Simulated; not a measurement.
# C14H42O5Si6: results and run times by method

C14H42O5Si6 has 67 atoms, and is taken here with a charge of +1 and with spin multiplicity 2. A run at the PBE0-D4/def2-SVP level (584 basis functions) took 33 s, on one NVIDIA H100 GPU and 2 threads of an AMD EPYC 7R13 (Zen 3). Every run below took under five minutes.

Neighbour distances: Si–O 1.67 to 1.69 Å, Si–C 1.87 to 1.89 Å, C–H 1.11 Å. Single points, run with an electronic-structure code. Settings: unrestricted; density fitting. Each run used one NVIDIA H100 GPU and 2 threads of an AMD EPYC 7R13 (Zen 3).
- PBE-D4 (def2-SVP, 584 functions; no search from other starts; started from an earlier run): 19 s; energy −2668.96196 hartree
- HSE06-D4 (6-31G*, 458 functions; scalar-relativistic; also forces): 1.9 min; energy −2673.96330 hartree
- PBE0-D4 (def2-SVP, 584 functions; no search from other starts): 33 s; energy −2669.23797 hartree
- r²SCANh-D4 (def2-SVP, 584 functions; no search from other starts; started from an earlier run): 28 s; energy −2670.29264 hartree

No ratio to PBE-D4/def2-SVP is drawn for HSE06-D4/6-31G*, PBE0-D4/def2-SVP or r²SCANh-D4/def2-SVP, because of different settings or a start from an earlier run.

The PBE0-D4/def2-SVP run was launched with `dft run in.yaml --threads 2 --pin off --events-out ev --progress --plain --max-ram 32768MiB --backend cuda --devices 0, --max-vram 18GiB`.

Each time is the wall time of a single run on a shared host, where other jobs can slow it. Other jobs may have used the GPU too. The program was a development build of December 2026, and later builds may differ in speed. Unless noted, its times include a search for a lower state from other starts. Results belong to these settings; their convergence is not shown here.
